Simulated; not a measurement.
C2H4Al: results and run times by method

C2H4Al has 7 atoms, and is taken here as neutral and with spin multiplicity 2. A run at the CCSD(T)/def2-TZVPP level (160 basis functions) needed 73 s, on 2 threads of an Arm Neoverse V1. Every run below took under five minutes.

Neighbour distances: Al–C 1.85 Å, C–C 1.46 Å, Al–H 1.59 Å, C–H 1.10 Å. Single points, computed with an electronic-structure code. Settings: def2-TZVPP (160 functions); unrestricted. Hardware for each run: 2 threads of an Arm Neoverse V1.

Method     Energy (hartree)  Correlation energy (hartree)  Wall time  Notes
PBE-D4     −320.69340        –                             6.5 s
r²SCAN-D4  −320.86289        –                             21 s
B3LYP-D4   −320.97110        –                             8.0 s
PBE0-D4    −320.72393        –                             12 s
ωB97M-V    −320.86588        –                             17 s
CCSD(T)    −320.31481        −0.40549                      73 s       7 frozen orbitals

No ratio to PBE-D4 is drawn for the higher levels, because of different settings or searches for a lower state. ⟨S²⟩ of the unrestricted determinant reaches 1.62, against 0.75 for a pure spin state. The T1 diagnostic reaches 0.052, so coupled cluster is less dependable here than usual.

The CCSD(T) run was launched with:
    dft run in.yaml --threads 2 --pin off --events-out ev --progress --plain --max-ram 4352MiB

Times are wall-clock times, each measured once on a shared host, where other jobs can slow it. The times of the program are those of a development build of December 2026. Unless noted, its times include a search for a lower state from other starts. Results belong to these settings; their convergence is not shown here.
